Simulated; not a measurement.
# Timings for C2H6BClS: BLYP, CCSD(T) and more

C2H6BClS (SMILES CSB(C)Cl) has 11 atoms, and is taken here as neutral and with spin multiplicity 1. A run at the CCSD(T)/def2-TZVPP level (261 basis functions) needed 2.4 min, on 4 threads of an Arm Neoverse V2.

Neighbour distances include: C–S 1.81 Å, B–Cl 1.77 Å, B–S 1.78 Å, B–C 1.56 Å. Single points, computed with an electronic-structure code. Each one ran with 4 threads of an Arm Neoverse V2.

| Method | Basis | Energy (hartree) | Correlation energy (hartree) | HOMO–LUMO gap (eV) | Dipole (D) | Wall time | Notes |
| --- | --- | --- | --- | --- | --- | --- | --- |
| BLYP-D4 | def2-TZVPP (261 functions) | −963.16276 | – | 4.69 | – | 2.4 s |  |
| revPBE-D4 | def2-TZVPP (261 functions) | −963.05240 | – | 4.72 | – | 2.4 s |  |
| B97M-V | def2-TZVPP (261 functions) | −963.01092 | – | 5.38 | – | 9.0 s |  |
| r²SCAN-D4 | def2-TZVPP (261 functions) | −963.09224 | – | 5.21 | 2.93 | 5.0 s | also forces |
| HSE06-D4 | def2-TZVPP (261 functions) | −962.77486 | – | 5.98 | – | 3.9 s |  |
| PBE0-D4 | def2-TZVPP (261 functions) | −962.79744 | – | 6.76 | – | 3.3 s |  |
| r²SCAN0-D4 | def2-TZVPP (261 functions) | −963.07838 | – | 7.10 | – | 5.5 s |  |
| PBE-QIDH | def2-TZVPP (261 functions) | −962.60659 | – | – | – | 5.5 s | 13 frozen orbitals |
| MP2 | def2-QZVPP (491 functions) | −961.99994 | −0.88299 | – | – | 22 s | 13 frozen orbitals |
| RPA@PBE | def2-TZVPP (261 functions) | −962.41745 | −1.38372 | – | – | 5.5 s | 13 frozen orbitals |
| CCSD(T) | def2-TZVPP (261 functions) | −962.00525 | −0.91679 | – | – | 2.4 min | 13 frozen orbitals |

At the same numerical settings on the same kind of machine, PBE-QIDH/def2-TZVPP took about 2.3 times as long as BLYP-D4/def2-TZVPP, RPA@PBE/def2-TZVPP about 2.3 times and CCSD(T)/def2-TZVPP about 62 times. No ratio to BLYP-D4/def2-TZVPP is drawn for r²SCAN-D4/def2-TZVPP or MP2/def2-QZVPP, since the runs differ in settings.

The CCSD(T)/def2-TZVPP run was launched with `dft run in.yaml --threads 4 --pin off --events-out ev --progress --plain --max-ram 10444MiB`.

Times are wall-clock times, each measured once on a shared host, where other jobs can slow it. The times of the program are those of a development build of December 2026. Unless noted, its times include a search for a lower state from other starts. The results hold for the settings shown, and need not be converged.
